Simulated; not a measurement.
# C3H9Cl2NOZr at 11 levels of theory: results, times and hardware

C3H9Cl2NOZr has 17 atoms, and is taken here as neutral and with spin multiplicity 1. A run at the CCSD(T)/def2-TZVPP level (421 basis functions) needed 25 s, on one NVIDIA H100 GPU and 4 threads of an AMD EPYC 7R13 (Zen 3). Every run below took under a minute.

Neighbour distances include: Zr–Cl 2.37 Å, Zr–O 1.90 Å, Zr–N 1.99 Å, Zr–C 2.88 Å. Single points, computed with an electronic-structure code. Settings: core potential. Hardware for each run: one NVIDIA H100 GPU and 4 threads of an AMD EPYC 7R13 (Zen 3).

| Method | Basis | Energy (hartree) | Correlation energy (hartree) | HOMO–LUMO gap (eV) | Dipole (D) | Wall time | Notes |
| --- | --- | --- | --- | --- | --- | --- | --- |
| BLYP-D4 | def2-TZVPP (421 functions) | −1217.47464 | – | 3.75 | – | 2.7 s |  |
| revPBE-D4 | def2-TZVPP (421 functions) | −1217.40669 | – | 3.77 | – | 2.9 s |  |
| B97M-V | def2-TZVPP (421 functions) | −1217.32341 | – | 4.27 | – | 6.5 s |  |
| r²SCAN-D4 | def2-TZVPP (421 functions) | −1217.40596 | – | 4.16 | 3.75 | 4.0 s | also forces |
| HSE06-D4 | def2-TZVPP (421 functions) | −1216.95092 | – | 5.08 | – | 4.5 s |  |
| PBE0-D4 | def2-TZVPP (421 functions) | −1216.98194 | – | 5.85 | – | 4.4 s |  |
| ωB97X-V | def2-TZVPP (421 functions) | −1217.33147 | – | 10.35 | – | 8.0 s |  |
| B2PLYP | def2-TZVPP (421 functions) | −1217.02774 | – | – | – | 5.5 s | 15 frozen orbitals |
| MP2 | def2-QZVPP (776 functions) | −1216.00344 | −1.87073 | – | – | 5.5 s | 15 frozen orbitals |
| RPA@PBE | def2-TZVPP (421 functions) | −1216.70645 | −2.72356 | – | – | 4.0 s | 15 frozen orbitals |
| CCSD(T) | def2-TZVPP (421 functions) | −1215.94109 | −1.84964 | – | – | 25 s | 15 frozen orbitals |

No ratio to BLYP-D4/def2-TZVPP is drawn for the higher levels, because of different settings or a GPU on a shared host.

The CCSD(T)/def2-TZVPP run was launched with `dft run in.yaml --threads 4 --pin off --events-out ev --progress --plain --max-ram 46080MiB --backend cuda --devices 0, --max-vram 37GiB`.

Each time is the wall time of a single run on a shared host, where other jobs can slow it. Other jobs may have used the GPU too. The times of the program are those of a development build of December 2026. Unless noted, its times include a search for a lower state from other starts. The results hold for the settings shown, and need not be converged.
